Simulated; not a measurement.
# The cost of calculations on C2H5NSSi

C2H5NSSi (SMILES [SiH3]N=C=CS) has 10 atoms, and is taken here as neutral and with spin multiplicity 1. A run at the CCSD(T)/def2-TZVPP level (247 basis functions) took 1.9 min, on 4 threads of an Arm Neoverse V1.

Neighbour distances include: C–S 1.76 Å, Si–N 1.74 Å, C–N 1.20 Å, C–C 1.32 Å. Single points, run with an electronic-structure code. Each run used 4 threads of an Arm Neoverse V1.

| Method | Basis | Energy (hartree) | Correlation energy (hartree) | HOMO–LUMO gap (eV) | Dipole (D) | Wall time | Notes |
| --- | --- | --- | --- | --- | --- | --- | --- |
| BLYP-D4 | def2-TZVPP (247 functions) | −821.66558 | – | 3.46 | – | 2.0 s |  |
| revPBE-D4 | def2-TZVPP (247 functions) | −821.55199 | – | 3.47 | – | 2.0 s |  |
| B97M-V | def2-TZVPP (247 functions) | −821.51452 | – | 4.04 | – | 8.0 s |  |
| r²SCAN-D4 | def2-TZVPP (247 functions) | −821.56623 | – | 3.86 | 2.12 | 4.4 s | also forces |
| HSE06-D4 | def2-TZVPP (247 functions) | −821.25779 | – | 4.81 | – | 3.3 s |  |
| PBE0-D4 | def2-TZVPP (247 functions) | −821.27936 | – | 5.59 | – | 3.0 s |  |
| r²SCANh-D4 | def2-TZVPP (247 functions) | −821.55451 | – | 4.65 | – | 5.5 s |  |
| PBE-QIDH | def2-TZVPP (247 functions) | −821.07693 | – | – | – | 5.5 s | 13 frozen orbitals |
| MP2 | def2-QZVPP (461 functions) | −820.49218 | −0.85910 | – | – | 19 s | 13 frozen orbitals |
| RPA@PBE | def2-TZVPP (247 functions) | −820.88634 | −1.34350 | – | – | 4.4 s | 13 frozen orbitals |
| CCSD(T) | def2-TZVPP (247 functions) | −820.49302 | −0.88625 | – | – | 1.9 min | 13 frozen orbitals |

On like hardware and at like settings, PBE-QIDH/def2-TZVPP took about 2.7 times as long as BLYP-D4/def2-TZVPP, RPA@PBE/def2-TZVPP about 2.2 times and CCSD(T)/def2-TZVPP about 57 times. No ratio to BLYP-D4/def2-TZVPP is drawn for r²SCAN-D4/def2-TZVPP or MP2/def2-QZVPP, since the runs differ in settings.

The CCSD(T)/def2-TZVPP run was launched with `dft run in.yaml --threads 4 --pin off --events-out ev --progress --plain --max-ram 10444MiB`.

Each time is the wall time of a single run on a host shared with other jobs, which makes it rough. The times of the program are those of a development build of December 2026. Unless noted, its times include a search for a lower state from other starts. Results belong to these settings; their convergence is not shown here.
